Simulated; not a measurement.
# What PBE and HSE06 cost for HfSnSe4

The system is a crystal of composition HfSnSe4. A run at the HSE06 level (6 atoms, 6×6×2 k mesh) took 7.5 min, on 4 threads of an Intel Xeon 6975P-C (Granite Rapids). Every run below took under ten minutes.

Cell: 6 atoms, space group P-3m1, edges of 3.821, 3.821 and 14.109 Å, angles of 90°, 90° and 120°, 29.73 Å³ per atom. Single points, run with an electronic-structure code. Settings: no spin polarisation. Each run used 4 threads of an Intel Xeon 6975P-C (Granite Rapids).

| Method | Basis | k mesh | Gap (eV) | Pressure (GPa) | Largest force (eV/Å) | Wall time | Notes |
| --- | --- | --- | --- | --- | --- | --- | --- |
| PBE | PAW, 420 eV | 6×6×2 | 0.46 | 0.1 | 0.014 | 1.4 s | also forces and stress |
| r²SCAN | PAW, 500 eV | 12×12×4 | 0.76 | – | – | 9.6 s | started from an earlier run; also analysis of states |
| HSE06 | PAW, 420 eV | 6×6×2 | 1.13 | −1.7 | 0.483 | 7.5 min | also forces, stress, bands on a path, DOS, populations and fields on a grid |

No ratio to PBE is drawn for r²SCAN or HSE06, since the runs differ in settings. The gap is 0.67 eV wider with HSE06 than with PBE.

The HSE06 run was launched with `dft run input.yaml --threads 4 --pin off --max-ram 8192MiB --backend cpu --events-out ev --progress --plain --runs-dir out`.

Each time is the wall time of a single run on a host shared with other jobs, which makes it rough. The times of the program are those of a development build of December 2026. Gaps are read on the k mesh, which can miss the band edges. Results belong to these settings; their convergence is not shown here.
